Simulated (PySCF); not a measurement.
# The cost of calculations on C5H10N6S

C5H10N6S (SMILES [H]N=C1NC(=NNC(N)=S)CN1C) has 22 atoms, and is taken here as neutral and with spin multiplicity 1. An NMR calculation at the B3LYP/pcSseg-1 level (261 basis functions) finished in 89 s in PySCF, on 1 thread of an AMD EPYC 9R14 (Zen 4). Every run below took under five minutes.

Neighbour distances include: C–S 1.65 Å, N–N 1.36 Å, C–N 1.26 to 1.44 Å, C–C 1.51 Å. NMR calculations, run with PySCF 2.14.0 (with in-house routines). Settings: pcSseg-1 (261 functions); density fitting. Each run used 1 thread of an AMD EPYC 9R14 (Zen 4).

| Method | Mean C shielding (ppm) | Mean H shielding (ppm) | HOMO–LUMO gap (eV) | Wall time |
| --- | --- | --- | --- | --- |
| PBE | 75.7 | 27.04 | 3.36 | 2.2 min |
| B3LYP | 70.2 | 27.24 | 4.88 | 89 s |
| PBE0 | 76.3 | 27.10 | 5.30 | 89 s |

No ratio to PBE is drawn for B3LYP or PBE0, because of possibly different loads on the hosts. A busy host probably lengthened the runs of PBE, B3LYP and PBE0.

Times are wall-clock times, each measured once on a shared host, where other jobs can slow it. Results belong to these settings; their convergence is not shown here.
